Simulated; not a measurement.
# Timings for Ta3Au2AsO13: PBE and r²SCAN

The system is a periodic cell of composition Ta3Au2AsO13. A run at the r²SCAN level (19 atoms, 6×6×4 k mesh) took 92 s, on 3 threads of an Intel Xeon 6975P-C (Granite Rapids).

Cell: 19 atoms, space group P1, edges of 5.887, 6.310 and 7.976 Å, angles of 73.4°, 76.6° and 69.6°, 13.85 Å³ per atom. Single points with forces and stress, run with an electronic-structure code. Settings: no spin polarisation. Each run used 3 threads of an Intel Xeon 6975P-C (Granite Rapids).

| Method | Basis | k mesh | Gap (eV) | Pressure (GPa) | Largest force (eV/Å) | Wall time |
| --- | --- | --- | --- | --- | --- | --- |
| PBE | PAW, 420 eV | 4×2×2 | 1.58 | 0.0 | 0.192 | 8.3 s |
| r²SCAN | PAW, 500 eV | 6×6×4 | 1.87 | −5.5 | 0.666 | 92 s |

No ratio is drawn from the two times, since the runs differ in settings.

The r²SCAN run was launched with `dft run input.yaml --threads 3 --pin off --max-ram 10752MiB --backend cpu --events-out ev --progress --plain --runs-dir out`.

Times are wall-clock times, each measured once on a shared host, where other jobs can slow it. The program was a development build of December 2026, and later builds may differ in speed. Gaps are read on the k mesh, which can miss the band edges. The results hold for the settings shown, and need not be converged.
